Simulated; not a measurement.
# The cost of calculations on Na2OsO4

The system is a periodic cell of composition Na2OsO4. A relaxation of cell and atoms at the r²SCAN level (21 atoms, 6×6×12 k mesh) took 3.7 min, on 4 threads of an Intel Xeon 6975P-C (Granite Rapids). Every run below took under five minutes.

Starting cell: 21 atoms, space group P-62m, edges of 9.690, 9.690 and 3.192 Å, angles of 90°, 90° and 120°, 12.36 Å³ per atom. Relaxations of cell and atoms, computed with an electronic-structure code. Settings: a 6×6×12 k mesh; no spin polarisation. Each one ran with 4 threads of an Intel Xeon 6975P-C (Granite Rapids).
- PBE-D3(BJ) (plane waves to 420 eV with PAW): 2.9 min; relaxed volume 11.87 Å³/atom, gap 0.25 eV
- PBEsol (plane waves to 420 eV with PAW): 2.8 min; relaxed volume 11.84 Å³/atom, gap 0.19 eV
- r²SCAN (plane waves to 500 eV with PAW): 3.7 min; relaxed volume 11.74 Å³/atom, gap 0.54 eV

No ratio to PBE-D3(BJ) is drawn for r²SCAN, since the runs differ in settings.

The r²SCAN run was launched with `dft run input.yaml --threads 4 --pin off --max-ram 10240MiB --backend cpu --events-out ev --progress --plain --runs-dir out`.

Each time is the wall time of a single run on a host shared with other jobs, which makes it rough. The program was a development build of December 2026, and later builds may differ in speed. Gaps are read on the k mesh, which can miss the band edges. The results hold for the settings shown, and need not be converged.
